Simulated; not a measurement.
The cost of calculations on Mg5ZrN2

The system is a crystal of composition Mg5ZrN2. A run at the r²SCAN level (16 atoms, 10×10×2 k mesh) needed 2.0 min, on 1 thread of an Arm Neoverse V2.

Cell: 16 atoms, space group P4/nmm, edges of 3.212, 3.212 and 26.508 Å, angles of 90°, 17.09 Å³ per atom. Single points with forces and stress, computed with an electronic-structure code. Settings: no spin polarisation. Each one ran with 1 thread of an Arm Neoverse V2.

Method  Basis        k mesh   Gap (eV)  Pressure (GPa)  Largest force (eV/Å)  Wall time
PBE     PAW, 420 eV  6×6×1    none      −0.1            0.131                 15 s
r²SCAN  PAW, 500 eV  10×10×2  none      −1.3            0.259                 2.0 min

No ratio is drawn from the two times, since the runs differ in settings.

The r²SCAN run was launched with:
    dft run input.yaml --threads 1 --pin off --max-ram 2560MiB --backend cpu --events-out ev --progress --plain --runs-dir out

Times are wall-clock times, each measured once on a shared host, where other jobs can slow it. The program was a development build of December 2026, and later builds may differ in speed. The results hold for the settings shown, and need not be converged.
